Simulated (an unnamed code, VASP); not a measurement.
YIn14P16: results and run times by method

The system is a supercell of composition YIn14P16 with a charge of −3 per cell. A run at the r²SCANh level (31 atoms, 1×1×1 k mesh) finished in 22 min in VASP, with 1 MPI rank on an Intel Xeon Platinum 8488C (Sapphire Rapids).

Cell: 31 atoms, edges of 10.233 Å, angles of 109.5°, 26.61 Å³ per atom. Single points with forces and stress, computed with VASP 6.6.1. Settings: a 1×1×1 k mesh; no spin polarisation.

Method   Basis                        Largest force (eV/Å)  Wall time  Hardware                                                 Notes
PBE      PAW (In_d, P, Y_sv), 400 eV  0.024                 2.6 min    1 MPI rank, AMD EPYC (Zen 5)
r²SCANh  PAW (In_d, P, Y_sv), 440 eV  0.348                 22 min     1 MPI rank, Intel Xeon Platinum 8488C (Sapphire Rapids)  PRECFOCK = Fast
r²SCANh  PAW (In_d, P, Y_sv), 440 eV  0.348                 5.2 min    1 × NVIDIA H100 + 1 MPI rank, AMD EPYC 7R13 (Zen 3)      PRECFOCK = Fast

No ratio to PBE is drawn for r²SCANh (CPU) or r²SCANh (GPU), since the runs differ in hardware and settings. The times of r²SCANh (CPU) and r²SCANh (GPU) include a first step with PBE, which took 2.4 min and 46 s. A busy host probably lengthened the run of r²SCANh (GPU).

Cell: 31 atoms, edges of 10.233 Å, angles of 109.5°, 26.61 Å³ per atom. Its atoms' positions may differ from those above. Single points with forces, computed with the unnamed code. Settings: no spin polarisation.

Method  Basis                         k mesh         Gap (eV)  Largest force (eV/Å)  Hardware
PBE     PAW (an earlier set), 420 eV  2×2×2 shifted  1.42      0.099                 1 × NVIDIA H100 + 2 threads, AMD EPYC 7R13 (Zen 3)
r²SCAN  PAW (an earlier set), 500 eV  1×1×1 shifted  1.68      0.260                 8 threads, Arm Neoverse V2
r²SCAN  PAW (an earlier set), 500 eV  1×1×1 shifted  1.68      0.260                 1 × NVIDIA H100 + 2 threads, AMD EPYC 7R13 (Zen 3)

No ratio to PBE is drawn for r²SCAN (CPU) or r²SCAN (GPU), since the runs differ in hardware or settings.

Each step of the r²SCANh (CPU) run was launched with:
    mpirun -np 1 vasp_gam > vasp.out

Times are wall-clock times, each measured once on a host shared with other jobs, which makes it rough. Other jobs may have used the GPU too. Gaps lie between the cell's highest filled and lowest empty level on the k mesh. The 1×1×1 mesh is coarse, and a denser one would cost more. Results belong to these settings; their convergence is not shown here.
